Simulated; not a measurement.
# The cost of calculations on C8H4N2

C8H4N2 (SMILES C#Cc1cnc(C#C)nc1) has 14 atoms, and is taken here as neutral and with spin multiplicity 1. A run at the CCSD(T)/def2-SVP level (160 basis functions) finished in 3.1 min, on 2 threads of an Intel Xeon at 2.5 GHz (Skylake/Cascade Lake). Every run below took under five minutes.

Neighbour distances: C–N 1.33 to 1.34 Å, C–C 1.21 to 1.44 Å, C–H 1.07 to 1.10 Å. Single points, run with an electronic-structure code. Each run used 2 threads of an Intel Xeon at 2.5 GHz (Skylake/Cascade Lake).

| Method | Basis | Energy (hartree) | Correlation energy (hartree) | Wall time | Notes |
| --- | --- | --- | --- | --- | --- |
| MP2 | def2-TZVPP (366 functions) | −415.77327 | −1.59332 | 53 s | 10 frozen orbitals |
| CCSD(T) | def2-SVP (160 functions) | −415.13138 | −1.41485 | 3.1 min | 10 frozen orbitals |

No ratio is drawn from the two times, since the runs differ in settings.

Another geometry was used too. Neighbour distances: C–N 1.31 to 1.33 Å, C–C 1.20 to 1.42 Å, C–H 1.05 to 1.08 Å. Single point, run with an electronic-structure code. Settings: def2-SVP (160 functions); no search from other starts. r²SCAN-D4 took 6.9 s on 2 threads of an Intel Xeon at 2.5 GHz (Skylake/Cascade Lake). Result: energy −416.05993 hartree, HOMO–LUMO gap 3.35 eV.

The CCSD(T)/def2-SVP run was launched with `dft run input.yaml --threads 2 --pin off --max-ram 5220MiB --events-out events.jsonl --progress --plain --runs-dir runs`.

Each time is the wall time of a single run on a shared host, where other jobs can slow it. The program was a development build of December 2026, and later builds may differ in speed. Unless noted, its times include a search for a lower state from other starts. Results belong to these settings; their convergence is not shown here.
